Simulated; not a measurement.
# InH3O3 at 2 levels of theory: results, times and hardware

The system is a periodic cell of composition InH3O3. A run at the r²SCAN level (28 atoms, 5×5×5 k mesh) took 2.1 min, on 1 thread of an Arm Neoverse V1. Every run below took under five minutes.

Cell: 28 atoms, space group R-3, edges of 6.910 Å, angles of 109.7°, 9.00 Å³ per atom. Single points with forces, stress, populations and field gradients, run with an electronic-structure code. Settings: a 5×5×5 k mesh; no spin polarisation. Each run used 1 thread of an Arm Neoverse V1.

| Method | Basis | Gap (eV) | Pressure (GPa) | Largest force (eV/Å) | Wall time | Notes |
| --- | --- | --- | --- | --- | --- | --- |
| PBE | PAW, 420 eV | 3.00 | 4.7 | 0.308 | 56 s |  |
| r²SCAN | PAW, 500 eV | 3.56 | −0.3 | 0.145 | 2.1 min | also fields on a grid |

No ratio is drawn from the two times, since the runs differ in settings.

The r²SCAN run was launched with `dft run input.yaml --threads 1 --pin off --max-ram 2560MiB --backend cpu --events-out ev --progress --plain --runs-dir out`.

Each time is the wall time of a single run on a host shared with other jobs, which makes it rough. The times of the program are those of a development build of December 2026. Gaps are read on the k mesh, which can miss the band edges. Results belong to these settings; their convergence is not shown here.
